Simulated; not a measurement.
# CH2Cl2FIn: results and run times by method

CH2Cl2FIn has 7 atoms, and is taken here as neutral and with spin multiplicity 1. A run at the r²SCAN-D4/def2-SVP level (100 basis functions) needed 2.3 s, on 1 thread of an Intel Xeon Platinum 8488C (Sapphire Rapids).

Neighbour distances: In–Cl 2.48 to 3.02 Å, C–Cl 1.75 Å, C–F 1.37 Å, C–H 1.09 to 1.10 Å. Single points, computed with an electronic-structure code. Each run used 1 thread of an Intel Xeon Platinum 8488C (Sapphire Rapids).

| Method | Basis | Energy (hartree) | HOMO–LUMO gap (eV) | Wall time | Notes |
| --- | --- | --- | --- | --- | --- |
| r²SCAN-D4 | def2-SVP (100 functions) | −1249.30785 | 4.28 | 2.3 s | no search from other starts; core potential |
| HF | STO-3G (57 functions) | −6728.68724 | – | 0.87 s |  |

No ratio is drawn from the two times, since the runs differ in settings.

The r²SCAN-D4/def2-SVP run was launched with `dft run input.yaml --threads 1 --pin off --max-ram 2610MiB --events-out events.jsonl --progress --plain --runs-dir runs`.

Times are wall-clock times, each measured once on a host shared with other jobs, which makes it rough. The times of the program are those of a development build of December 2026. Unless noted, its times include a search for a lower state from other starts. The results hold for the settings shown, and need not be converged.
